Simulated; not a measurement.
MgO: results and run times by method

The system is a periodic cell of composition MgO. A run at the PBE0 level (128 atoms, 1×1×1 k mesh) needed 18 min, on 7 threads of an Arm Neoverse V2.

Cell: 128 atoms, space group P1, edges of 11.920 Å, angles of 60°, 9.36 Å³ per atom. Single points with forces, populations and analysis of states, computed with an electronic-structure code. Settings: plane waves to 420 eV with PAW; a 1×1×1 k mesh; no spin polarisation. Each one ran with 7 threads of an Arm Neoverse V2.

Method  Gap (eV)  Largest force (eV/Å)  Wall time  Notes
PBEsol  2.38      12.326                69 s       also stress
PBE0    4.79      12.542                18 min

No cost ratio is given, since the runs differ in settings. The gap is 2.41 eV wider with PBE0 than with PBEsol. The forces show that the atoms are well away from equilibrium.

Times are wall-clock times, each measured once on a host shared with other jobs, which makes it rough. The program was a development build of December 2026, and later builds may differ in speed. Gaps are read on the k mesh, which can miss the band edges. Results belong to these settings; their convergence is not shown here.
